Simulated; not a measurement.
# WN2H2Cl2: results and run times by method

WN2H2Cl2 has 7 atoms, and is taken here as neutral and with spin multiplicity 3, which need not be its ground state. A run at the PBE0-D4/def2-TZVP level (188 basis functions) took 12 s, on 4 threads of an Arm Neoverse V2. Every run below took under a minute.

Neighbour distances: W–Cl 2.30 Å, W–N 1.76 Å, N–H 1.02 Å. Single points, run with an electronic-structure code. Settings: def2-TZVP (188 functions); unrestricted; no search from other starts; core potential. Each one ran with 4 threads of an Arm Neoverse V2.
- PBE-D4 (started from an earlier run): 4.6 s; energy −1097.88124 hartree
- r²SCAN-D4 (started from an earlier run): 11 s; energy −1098.24768 hartree
- PBE0-D4: 12 s; energy −1097.88215 hartree

No ratio to PBE-D4 is drawn for r²SCAN-D4 or PBE0-D4, because of different settings or a start from an earlier run.

The PBE0-D4 run was launched with `dft run in.yaml --threads 4 --pin off --events-out ev --progress --plain --max-ram 3916MiB`.

Times are wall-clock times, each measured once on a host shared with other jobs, which makes it rough. The times of the program are those of a development build of December 2026. Results belong to these settings; their convergence is not shown here.
